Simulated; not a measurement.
# Timings for Al2H3OF: PBE, CCSD(T) and more

Al2H3OF has 7 atoms, and is taken here as neutral and with spin multiplicity 1. A run at the CCSD(T)/def2-TZVPP level (188 basis functions) needed 46 s, on 2 threads of an Arm Neoverse V2. Every run below took under a minute.

Neighbour distances include: Al–Al 2.91 Å, Al–F 1.81 to 1.92 Å, Al–O 1.85 to 1.91 Å, Al–H 1.58 Å. Single points, run with an electronic-structure code. Settings: def2-TZVPP (188 functions). Hardware for each run: 2 threads of an Arm Neoverse V2.
- PBE-D4: 2.2 s; energy −661.52515 hartree
- r²SCAN-D4: 4.9 s; energy −661.84350 hartree
- B3LYP-D4: 3.2 s; energy −662.03788 hartree
- PBE0-D4: 2.7 s; energy −661.57115 hartree, HOMO–LUMO gap 5.19 eV
- ωB97M-V: 9.0 s; energy −661.90240 hartree
- CCSD(T) (12 frozen orbitals): 46 s; energy −660.83291 hartree, correlation energy −0.69254 hartree

On like hardware and at like settings, r²SCAN-D4 took about 2.2 times as long as PBE-D4, ωB97M-V about 4.1 times and CCSD(T) about 21 times.

The CCSD(T) run was launched with `dft run in.yaml --threads 2 --pin off --events-out ev --progress --plain --max-ram 4352MiB`.

Times are wall-clock times, each measured once on a shared host, where other jobs can slow it. The times of the program are those of a development build of December 2026. Unless noted, its times include a search for a lower state from other starts. Results belong to these settings; their convergence is not shown here.
